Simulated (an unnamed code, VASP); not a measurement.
# PdHg3O4: results and run times by method

The system is a crystal of composition PdHg3O4. A relaxation of cell and atoms at the r²SCAN+rVV10 level (8 atoms, 8×8×8 k mesh) finished in 98 s in the unnamed code, on 4 threads of an Arm Neoverse V1.

Starting cell: 8 atoms, space group I-42m, edges of 6.849 Å, angles of 140.7°, 140.7° and 56.8°, 15.99 Å³ per atom. Relaxation of cell and atoms, computed with the unnamed code. Settings: plane waves to 500 eV with PAW; an 8×8×8 k mesh; no spin polarisation. r²SCAN+rVV10 took 98 s on 4 threads of an Arm Neoverse V1. Result: relaxed volume 15.88 Å³/atom, no gap.

The cell is the same as at the start above. Single point with forces and stress, run with VASP 6.6.1. Settings: plane waves to 600 eV with PAW (Hg, O, Pd); a 6×6×6 k mesh; no spin polarisation; PBEsol. Result: no gap, pressure 0.7 GPa, largest force 0.062 eV/Å.

The r²SCAN+rVV10 run was launched with `dft run input.yaml --threads 4 --pin off --max-ram 4608MiB --backend cpu --events-out ev --progress --plain --runs-dir out`.

Each time is the wall time of a single run on a shared host, where other jobs can slow it. The unnamed code was a development build of December 2026, and later builds may differ in speed. Results belong to these settings; their convergence is not shown here.
